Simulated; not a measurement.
# The cost of calculations on C2H5NSi

C2H5NSi (SMILES C#CN[SiH3]) has 9 atoms, and is taken here as neutral and with spin multiplicity 1. A run at the CCSD(T)/def2-TZVPP level (205 basis functions) needed 44 s, on 2 threads of an AMD EPYC 7B13 (Zen 3).

Neighbour distances include: Si–N 1.74 Å, C–N 1.34 Å, C–C 1.20 Å, Si–H 1.48 Å. Single points, computed with an electronic-structure code. Hardware for each run: 2 threads of an AMD EPYC 7B13 (Zen 3).

| Method | Basis | Energy (hartree) | Correlation energy (hartree) | HOMO–LUMO gap (eV) | Dipole (D) | Wall time | Notes |
| --- | --- | --- | --- | --- | --- | --- | --- |
| LDA | def2-TZVPP (205 functions) | −421.10870 | – | 4.49 | – | 1.1 s |  |
| BLYP-D4 | def2-TZVPP (205 functions) | −423.42455 | – | 4.49 | – | 1.9 s |  |
| B97M-V | def2-TZVPP (205 functions) | −423.37820 | – | 4.95 | – | 6.5 s |  |
| r²SCAN-D4 | def2-TZVPP (205 functions) | −423.35441 | – | 5.21 | 1.43 | 3.8 s | also forces |
| HSE06-D4 | def2-TZVPP (205 functions) | −423.16500 | – | 5.81 | – | 2.8 s |  |
| PBE0-D4 | def2-TZVPP (205 functions) | −423.17950 | – | 6.58 | – | 2.5 s |  |
| r²SCAN0-D4 | def2-TZVPP (205 functions) | −423.33397 | – | 7.03 | – | 4.0 s |  |
| PBE-QIDH | def2-TZVPP (205 functions) | −423.06868 | – | – | – | 4.8 s | 8 frozen orbitals |
| MP2 | def2-QZVPP (391 functions) | −422.73156 | −0.67782 | – | – | 15 s | 8 frozen orbitals |
| RPA@PBE | def2-TZVPP (205 functions) | −423.05217 | −1.05879 | – | – | 3.9 s | 8 frozen orbitals |
| CCSD(T) | def2-TZVPP (205 functions) | −422.73462 | −0.69611 | – | – | 44 s | 8 frozen orbitals |

At the same numerical settings on the same kind of machine, PBE-QIDH/def2-TZVPP took about 4.4 times as long as LDA/def2-TZVPP, RPA@PBE/def2-TZVPP about 3.5 times and CCSD(T)/def2-TZVPP about 40 times. No ratio to LDA/def2-TZVPP is drawn for r²SCAN-D4/def2-TZVPP or MP2/def2-QZVPP, since the runs differ in settings.

The CCSD(T)/def2-TZVPP run was launched with `dft run in.yaml --threads 2 --pin off --events-out ev --progress --plain --max-ram 4352MiB`.

Each time is the wall time of a single run on a host shared with other jobs, which makes it rough. The program was a development build of December 2026, and later builds may differ in speed. Unless noted, its times include a search for a lower state from other starts. The results hold for the settings shown, and need not be converged.
